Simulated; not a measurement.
# Timings for CH8Ge2OSi: r²SCAN, CCSD(T) and more

CH8Ge2OSi (SMILES O=C[SiH2][GeH2][GeH3]) has 13 atoms, and is taken here as neutral and with spin multiplicity 1. A run at the CCSD(T)/def2-SVP level (150 basis functions) needed 1.9 min, on 2 threads of an Intel Xeon at 2.5 GHz (Skylake/Cascade Lake). Every run below took under five minutes.

Neighbour distances include: Ge–Ge 2.45 Å, Ge–Si 2.40 Å, Si–C 1.95 Å, C–O 1.21 Å. Single points, computed with an electronic-structure code. Each one ran with 2 threads of an Intel Xeon at 2.5 GHz (Skylake/Cascade Lake).
- MP2 (def2-TZVPP, 312 functions; 25 frozen orbitals): 42 s; energy −4558.12741 hartree, correlation energy −1.03436 hartree
- CCSD(T) (def2-SVP, 150 functions; 25 frozen orbitals): 1.9 min; energy −4557.27994 hartree, correlation energy −0.95472 hartree

No ratio is drawn from the two times, since the runs differ in settings.

Another geometry was used too. Neighbour distances include: Ge–Ge 2.38 Å, Ge–Si 2.34 Å, Si–C 1.92 Å, C–O 1.21 Å. Single point, computed with an electronic-structure code. Settings: def2-SVP (150 functions); no search from other starts. r²SCAN-D4 took 6.0 s on 2 threads of an Intel Xeon at 2.5 GHz (Skylake/Cascade Lake). Result: energy −4560.81136 hartree, HOMO–LUMO gap 3.36 eV.

The CCSD(T)/def2-SVP run was launched with `dft run input.yaml --threads 2 --pin off --max-ram 5220MiB --events-out events.jsonl --progress --plain --runs-dir runs`.

Times are wall-clock times, each measured once on a shared host, where other jobs can slow it. The program was a development build of December 2026, and later builds may differ in speed. Unless noted, its times include a search for a lower state from other starts. Results belong to these settings; their convergence is not shown here.
